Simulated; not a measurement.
# Timings for Ge2SiH6: HF and r²SCAN

Ge2SiH6 has 9 atoms, and is taken here as neutral and with spin multiplicity 1. A run at the r²SCAN-D4/def2-SVP level (112 basis functions) needed 1.2 s, on 2 threads of an Intel Xeon 6975P-C (Granite Rapids).

Neighbour distances: Ge–Ge 2.53 Å, Ge–Si 2.28 Å, Ge–H 1.61 to 1.67 Å, Si–H 1.47 to 1.48 Å. No bond of normal length joins Ge2SiH4, H and H, which come within 0.80 Å. Single points, computed with an electronic-structure code. Each run used 2 threads of an Intel Xeon 6975P-C (Granite Rapids).

| Method | Basis | Energy (hartree) | HOMO–LUMO gap (eV) | Wall time | Notes |
| --- | --- | --- | --- | --- | --- |
| r²SCAN-D4 | def2-SVP (112 functions) | −4446.34405 | 1.52 | 1.2 s | no search from other starts |
| HF | STO-3G (51 functions) | −4392.38665 | – | 0.24 s |  |

No ratio is drawn from the two times, since the runs differ in settings.

The r²SCAN-D4/def2-SVP run was launched with `dft run input.yaml --threads 2 --pin off --max-ram 4350MiB --events-out events.jsonl --progress --plain --runs-dir runs`.

Each time is the wall time of a single run on a host shared with other jobs, which makes it rough. The times of the program are those of a development build of December 2026. Unless noted, its times include a search for a lower state from other starts. Results belong to these settings; their convergence is not shown here.
